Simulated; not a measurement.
How long does CCSD(T) take for C6H9NSi?

C6H9NSi (SMILES C=CC1=CC=C[SiH]1N) has 17 atoms, and is taken here as neutral and with spin multiplicity 1. A run at the CCSD(T)/def2-SVP level (161 basis functions) took 92 s, on 2 threads of an Arm Neoverse V2. Every run below took under five minutes.

Neighbour distances include: Si–N 1.73 Å, Si–C 1.88 to 1.89 Å, C–C 1.34 to 1.48 Å, Si–H 1.50 Å. Single points, computed with an electronic-structure code. Each one ran with 2 threads of an Arm Neoverse V2.

Method   Basis                       Energy (hartree)  Correlation energy (hartree)  Wall time  Notes
MP2      def2-TZVPP (385 functions)  −577.21423        −1.28083                      27 s       12 frozen orbitals
CCSD(T)  def2-SVP (161 functions)    −576.66713        −1.16058                      92 s       12 frozen orbitals

No ratio is drawn from the two times, since the runs differ in settings.

Another geometry was used too. Neighbour distances include: Si–N 1.73 Å, Si–C 1.89 to 1.90 Å, C–C 1.33 to 1.45 Å, Si–H 1.46 Å. Single point, computed with an electronic-structure code. Settings: def2-SVP (161 functions); no search from other starts. r²SCAN-D4 took 4.2 s on 2 threads of an Arm Neoverse V2. Result: energy −577.77340 hartree, HOMO–LUMO gap 2.76 eV.

The CCSD(T)/def2-SVP run was launched with:
    dft run input.yaml --threads 2 --pin off --max-ram 5220MiB --events-out events.jsonl --progress --plain --runs-dir runs

Each time is the wall time of a single run on a shared host, where other jobs can slow it. The program was a development build of December 2026, and later builds may differ in speed. Unless noted, its times include a search for a lower state from other starts. Results belong to these settings; their convergence is not shown here.
